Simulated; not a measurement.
# CH3SSi2 at 6 levels of theory: results, times and hardware

CH3SSi2 has 7 atoms, and is taken here with a charge of −1 and with spin multiplicity 1. A run at the CCSD(T)/def2-TZVPPD level (235 basis functions) needed 2.2 min, on 2 threads of an Arm Neoverse V1. Every run below took under five minutes.

Neighbour distances: Si–S 2.18 Å, Si–C 1.68 to 1.74 Å, S–H 1.34 Å, Si–H 1.49 to 1.55 Å. Single points, run with an electronic-structure code. Settings: def2-TZVPPD (235 functions). Each one ran with 2 threads of an Arm Neoverse V1.
- PBE-D4: 4.5 s; energy −1016.59142 hartree
- r²SCAN-D4: 9.5 s; energy −1016.99606 hartree
- B3LYP-D4: 7.0 s; energy −1017.17224 hartree
- PBE0-D4: 7.0 s; energy −1016.66958 hartree, HOMO–LUMO gap 3.49 eV
- ωB97M-V: 21 s; energy −1017.01360 hartree
- CCSD(T) (16 frozen orbitals): 2.2 min; energy −1015.64331 hartree, correlation energy −0.66230 hartree

At the same numerical settings on the same kind of machine, r²SCAN-D4 took about 2.1 times as long as PBE-D4, ωB97M-V about 4.7 times and CCSD(T) about 30 times.

The CCSD(T) run was launched with `dft run in.yaml --threads 2 --pin off --events-out ev --progress --plain --max-ram 4352MiB`.

Each time is the wall time of a single run on a host shared with other jobs, which makes it rough. The times of the program are those of a development build of December 2026. Unless noted, its times include a search for a lower state from other starts. Results belong to these settings; their convergence is not shown here.
